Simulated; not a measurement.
The cost of calculations on AlBSiF2

AlBSiF2 (SMILES [F][Al]([F])[B]=[Si]) has 5 atoms, and is taken here as neutral and with spin multiplicity 3, which need not be its ground state. A run at the MP2/def2-TZVPP level (177 basis functions) finished in 44 s, on 1 thread of an AMD EPYC (Zen 3). Every run below took under a minute.

Neighbour distances: Al–F 1.68 Å, B–Si 1.91 Å, Al–B 2.08 Å. Single points, run with an electronic-structure code. Settings: unrestricted. Each one ran with 1 thread of an AMD EPYC (Zen 3).

Method   Basis                       Energy (hartree)  Correlation energy (hartree)  Dipole (D)  Wall time  Notes
PBE0     def2-TZVPD (203 functions)  −756.13891        –                             2.57        53 s       also forces
MP2      def2-TZVPP (177 functions)  −755.29897        −0.71769                      –           44 s       13 frozen orbitals
CCSD(T)  def2-SVP (78 functions)     −754.70440        −0.59200                      –           32 s       13 frozen orbitals

No ratio to PBE0/def2-TZVPD is drawn for MP2/def2-TZVPP or CCSD(T)/def2-SVP, since the runs differ in settings.

Another geometry was used too. Neighbour distances: Al–F 1.67 Å, B–Si 1.84 Å, Al–B 1.98 Å. Single point, run with an electronic-structure code. Settings: def2-SVP (78 functions); unrestricted; no search from other starts. r²SCAN-D4 took 12 s on 1 thread of an AMD EPYC (Zen 3). Result: energy −755.97285 hartree.

The MP2/def2-TZVPP run was launched with:
    dft run input.yaml --threads 1 --pin off --max-ram 2610MiB --events-out events.jsonl --progress --plain --runs-dir runs

Times are wall-clock times, each measured once on a host shared with other jobs, which makes it rough. The times of the program are those of a development build of December 2026. Unless noted, its times include a search for a lower state from other starts. Results belong to these settings; their convergence is not shown here.
